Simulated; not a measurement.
# The cost of calculations on Ca13Cd3F32

The system is a periodic cell of composition Ca13Cd3F32. A run at the HSE06 level (96 atoms, 1×1×1 k mesh) needed 62 s, on one NVIDIA H100 GPU and 4 threads of an AMD EPYC 7R13 (Zen 3).

Cell: 96 atoms, space group P1, edges of 10.829 Å, angles of 90°, 13.23 Å³ per atom. Single points with forces, populations and analysis of states, computed with an electronic-structure code. Settings: a 1×1×1 k mesh; no spin polarisation. Each run used one NVIDIA H100 GPU and 4 threads of an AMD EPYC 7R13 (Zen 3).

| Method | Basis | Gap (eV) | Largest force (eV/Å) | Wall time | Notes |
| --- | --- | --- | --- | --- | --- |
| r²SCAN | PAW, 500 eV | 6.18 | 0.039 | 12 s | also fields on a grid |
| HSE06 | PAW, 420 eV | 7.62 | 0.026 | 62 s |  |

No ratio is drawn from the two times, since the runs differ in settings.

The HSE06 run was launched with `dft run in.yaml --threads 4 --pin off --max-ram 61750MiB --runs-dir r --events-out ev --progress --plain --backend cuda --devices 0, --max-vram 37GiB`.

Times are wall-clock times, each measured once on a shared host, where other jobs can slow it. Other jobs may have used the GPU too. The program was a development build of December 2026, and later builds may differ in speed. Gaps are read on the k mesh, which can miss the band edges. Results belong to these settings; their convergence is not shown here.
